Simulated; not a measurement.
# CaIn31O47 at 3 levels of theory: results, times and hardware

The system is a supercell of composition CaIn31O47. A run at the HSE06 level (79 atoms, 1×1×1 k mesh) took 6.0 min, on 8 threads of an Arm Neoverse V2, building on an earlier run. Every run below took under ten minutes.

Cell: 79 atoms, edges of 10.289 Å, angles of 90°, 13.79 Å³ per atom. Single points with forces, computed with an electronic-structure code. Settings: spin-polarised; total moment held. Each one ran with 8 threads of an Arm Neoverse V2.

| Method | Basis | k mesh | Gap (eV) | Largest force (eV/Å) | Net moment (μB) | Wall time | Notes |
| --- | --- | --- | --- | --- | --- | --- | --- |
| PBE | PAW (an earlier set), 420 eV | 2×2×2 shifted | 0.04 | 0.167 | 1.00 | 3.9 min | started from an earlier run; also populations, field gradients and analysis of states |
| r²SCAN | PAW (an earlier set), 500 eV | 1×1×1 | 0.06 | 0.264 | 1.00 | 46 s |  |
| HSE06 | PAW (an earlier set), 420 eV | 1×1×1 | 0.28 | 0.348 | 1.00 | 6.0 min | started from an earlier run; also populations, field gradients and analysis of states |

No ratio to PBE is drawn for r²SCAN or HSE06, since the runs differ in settings. At one k point in this cell, the results of HSE06 may be off.

The HSE06 run was launched with `dft run input.yaml --threads 8 --pin off --max-ram 19783MiB --backend cpu --events-out ev --progress --plain --runs-dir out`.

Times are wall-clock times, each measured once on a shared host, where other jobs can slow it. The times of the program are those of a development build of December 2026. With spin, its times can include a search for a lower state. Gaps lie between the cell's highest filled and lowest empty level on the k mesh. The results hold for the settings shown, and need not be converged.
